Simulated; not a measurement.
# The cost of calculations on C2V2

C2V2 has 4 atoms, and is taken here with a charge of −1 and with spin multiplicity 2. A run at the PBE0-D4/def2-TZVPD level (170 basis functions) finished in 15 s, on 4 threads of an Arm Neoverse V1, building on an earlier run. Every run below took under a minute.

Neighbour distances: V–V 3.39 Å, V–C 1.84 Å, C–C 1.44 Å. Single points, computed with an electronic-structure code. Settings: def2-TZVPD (170 functions); unrestricted; no search from other starts; started from an earlier run. Each one ran with 4 threads of an Arm Neoverse V1.
- PBE-D4: 8.5 s; energy −1963.55516 hartree
- r²SCAN-D4: 11 s; energy −1963.98163 hartree
- PBE0-D4: 15 s; energy −1963.54153 hartree

No ratio to PBE-D4 is drawn for r²SCAN-D4 or PBE0-D4, because of a start from an earlier run. The highest filled level lies above zero in at least one run, where the extra charge is then held only by the finite basis. ⟨S²⟩ of the unrestricted determinant reaches 3.84, against 0.75 for a pure spin state.

The PBE0-D4 run was launched with `dft run in.yaml --threads 4 --pin off --events-out ev --progress --plain --max-ram 3916MiB`.

Each time is the wall time of a single run on a shared host, where other jobs can slow it. The program was a development build of December 2026, and later builds may differ in speed. The results hold for the settings shown, and need not be converged.
